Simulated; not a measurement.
# C3H7BrOSi2: results and run times by method

C3H7BrOSi2 has 14 atoms, and is taken here as neutral and with spin multiplicity 1. A run at the CCSD(T)/def2-SVP level (159 basis functions) finished in 46 s, on 4 threads of an Arm Neoverse V1.

Neighbour distances include: Si–Br 2.23 Å, Si–O 1.69 Å, Si–C 1.87 to 2.32 Å, C–O 1.45 Å. Single points, computed with an electronic-structure code. Each one ran with 4 threads of an Arm Neoverse V1.
- MP2 (def2-TZVPP, 354 functions; 23 frozen orbitals): 14 s; energy −3344.19025 hartree, correlation energy −1.22711 hartree
- CCSD(T) (def2-SVP, 159 functions; 23 frozen orbitals): 46 s; energy −3343.30388 hartree, correlation energy −1.09072 hartree

No ratio is drawn from the two times, since the runs differ in settings.

Another geometry was used too. Neighbour distances include: Si–Br 2.20 Å, Si–O 1.65 Å, Si–C 1.88 to 2.32 Å, C–O 1.43 Å. Single point, computed with an electronic-structure code. Settings: def2-SVP (159 functions); no search from other starts. r²SCAN-D4 took 2.8 s on 4 threads of an Arm Neoverse V1. Result: energy −3346.11551 hartree.

The CCSD(T)/def2-SVP run was launched with `dft run input.yaml --threads 4 --pin off --max-ram 7830MiB --events-out events.jsonl --progress --plain --runs-dir runs`.

Times are wall-clock times, each measured once on a shared host, where other jobs can slow it. The times of the program are those of a development build of December 2026. Unless noted, its times include a search for a lower state from other starts. Results belong to these settings; their convergence is not shown here.
